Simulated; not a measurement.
Timings for SnSi40H23O8Cl3: PBE, HSE06 and more

The system is a slab of composition SnSi40H23O8Cl3. A run at the HSE06-D3(BJ) level (75 atoms, 1×1×1 k mesh) took 2.7 min, on 8 threads of an Intel Xeon at 2.5 GHz (Skylake/Cascade Lake). Every run below took under five minutes.

Cell: 75 atoms, edges of 10.862, 10.862 and 24.070 Å, angles of 90°. Single points, computed with an electronic-structure code. Settings: a 1×1×1 k mesh; no spin polarisation.

Method        Basis        Gap (eV)  Largest force (eV/Å)  Wall time  Hardware                                                 Notes
PBE           PAW, 420 eV  0.94      0.295                 6.9 s      1 × NVIDIA H100 + 4 threads, AMD EPYC 7R13 (Zen 3)       also forces
PBEsol        PAW, 420 eV  0.86      0.307                 3.5 s      1 × NVIDIA H100 + 4 threads, AMD EPYC 7R13 (Zen 3)       also forces
r²SCAN        PAW, 500 eV  1.24      0.486                 6.3 s      1 × NVIDIA H100 + 4 threads, AMD EPYC 7R13 (Zen 3)       also forces
HSE06-D3(BJ)  PAW, 420 eV  1.86      –                     2.7 min    8 threads, Intel Xeon at 2.5 GHz (Skylake/Cascade Lake)
HSE06-D3(BJ)  PAW, 420 eV  1.86      –                     9.1 s      1 × NVIDIA H100 + 4 threads, AMD EPYC 7R13 (Zen 3)

No ratio to PBE is drawn for r²SCAN, HSE06-D3(BJ) (CPU) or HSE06-D3(BJ) (GPU), since the runs differ in hardware or settings. From PBE to HSE06-D3(BJ) (CPU) the gap goes from 0.94 to 1.86 eV.

The HSE06-D3(BJ) (CPU) run was launched with:
    dft run input.yaml --threads 8 --pin off --max-ram 15360MiB --backend cpu --events-out ev --progress --plain --runs-dir out

Each time is the wall time of a single run on a shared host, where other jobs can slow it. Other jobs may have used the GPU too. The program was a development build of December 2026, and later builds may differ in speed. Gaps lie between the cell's highest filled and lowest empty level on the k mesh. The results hold for the settings shown, and need not be converged.
